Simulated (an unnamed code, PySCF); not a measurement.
# What PBE0 cost for SnH2OF2

SnH2OF2 has 6 atoms, and is taken here as neutral and with spin multiplicity 1. A geometry optimisation at the PBE0-D4/def2-SVP level (78 basis functions) finished in 33 s in the unnamed code, on 1 thread of an Intel Xeon Platinum 8559C (Emerald Rapids).

Neighbour distances at the start: Sn–F 1.87 to 1.92 Å, Sn–O 1.95 Å, Sn–H 1.76 Å, O–H 1.05 Å. Geometry optimisation, computed with the unnamed code. Settings: def2-SVP (78 functions); core potential. PBE0-D4 took 33 s on 1 thread of an Intel Xeon Platinum 8559C (Emerald Rapids). Result: energy −489.97839 hartree, dipole 1.82 D.

Another geometry was used too. Neighbour distances: Sn–F 1.90 Å, Sn–O 1.93 Å, Sn–H 1.68 Å, O–H 0.96 Å. The geometry need not be a minimum. Single point, computed with PySCF 2.14.0. Settings: BFD-VDZ (62 functions); density fitting with def2-universal-jkfit; core potential; TPSS-D3(0). Result: energy −69.35110 hartree, HOMO–LUMO gap 6.00 eV, dipole 2.00 D.

The PBE0-D4/def2-SVP run was launched with `dft run input.yaml --threads 1 --pin off --max-ram 2048MiB --backend cpu --events-out ev --progress --plain --runs-dir out`.

Each time is the wall time of a single run on a shared host, where other jobs can slow it. The unnamed code was a development build of December 2026, and later builds may differ in speed. Unless noted, its times include a search for a lower state from other starts. The results hold for the settings shown, and need not be converged.
